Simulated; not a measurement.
# Timings for C4H6B2O: r²SCAN, CCSD(T) and more

C4H6B2O (SMILES Bc1cocc1B) has 13 atoms, and is taken here as neutral and with spin multiplicity 1. A run at the CCSD(T)/def2-SVP level (128 basis functions) took 30 s, on 2 threads of an Arm Neoverse V2.

Neighbour distances include: C–O 1.35 Å, C–C 1.37 to 1.46 Å, B–C 1.53 Å, C–H 1.09 Å. Single points, run with an electronic-structure code. Each run used 2 threads of an Arm Neoverse V2.

| Method | Basis | Energy (hartree) | Correlation energy (hartree) | Wall time | Notes |
| --- | --- | --- | --- | --- | --- |
| MP2 | def2-TZVPP (301 functions) | −280.30438 | −1.05102 | 11 s | 7 frozen orbitals |
| CCSD(T) | def2-SVP (128 functions) | −279.88359 | −0.94379 | 30 s | 7 frozen orbitals |

No ratio is drawn from the two times, since the runs differ in settings.

Another geometry was used too. Neighbour distances include: C–O 1.34 Å, C–C 1.37 to 1.45 Å, B–C 1.53 Å, C–H 1.07 Å. Single point, run with an electronic-structure code. Settings: def2-SVP (128 functions); no search from other starts. r²SCAN-D4 took 2.5 s on 2 threads of an Arm Neoverse V2. Result: energy −280.52485 hartree, HOMO–LUMO gap 3.98 eV.

The CCSD(T)/def2-SVP run was launched with `dft run input.yaml --threads 2 --pin off --max-ram 5220MiB --events-out events.jsonl --progress --plain --runs-dir runs`.

Each time is the wall time of a single run on a host shared with other jobs, which makes it rough. The times of the program are those of a development build of December 2026. Unless noted, its times include a search for a lower state from other starts. Results belong to these settings; their convergence is not shown here.
